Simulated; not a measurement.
# NaSi15C15: results and run times by method

The system is a supercell of composition NaSi15C15. A run at the HSE06 level (31 atoms, 1×1×1 shifted k mesh) took 25 s, on one NVIDIA H100 GPU and 2 threads of an AMD EPYC 7R13 (Zen 3), building on an earlier run. Every run below took under a minute.

Cell: 31 atoms, edges of 6.188, 6.188 and 10.129 Å, angles of 90°, 90° and 120°, 10.83 Å³ per atom. Single points with forces, computed with an electronic-structure code. Settings: a 1×1×1 shifted k mesh; spin-polarised; total moment held. Each one ran with one NVIDIA H100 GPU and 2 threads of an AMD EPYC 7R13 (Zen 3).
- PBE (plane waves to 550 eV with PAW (an earlier set)): 2.1 s; gap 0.41 eV, largest force 0.025 eV/Å, net moment 1.00 μB
- r²SCAN (plane waves to 500 eV with PAW (an earlier set)): 2.3 s; gap 0.50 eV, largest force 0.221 eV/Å, net moment 1.00 μB
- HSE06 (plane waves to 420 eV with PAW (an earlier set); started from an earlier run; also populations, field gradients and analysis of states): 25 s; largest force 0.417 eV/Å

No ratio to PBE is drawn for r²SCAN or HSE06, since the runs differ in settings. At one k point in this cell, the results of HSE06 may be off.

Each time is the wall time of a single run on a host shared with other jobs, which makes it rough. Other jobs may have used the GPU too. The program was a development build of December 2026, and later builds may differ in speed. With spin, its times can include a search for a lower state. Gaps lie between the cell's highest filled and lowest empty level on the k mesh. The 1×1×1 mesh is coarse, and a denser one would cost more. The results hold for the settings shown, and need not be converged.
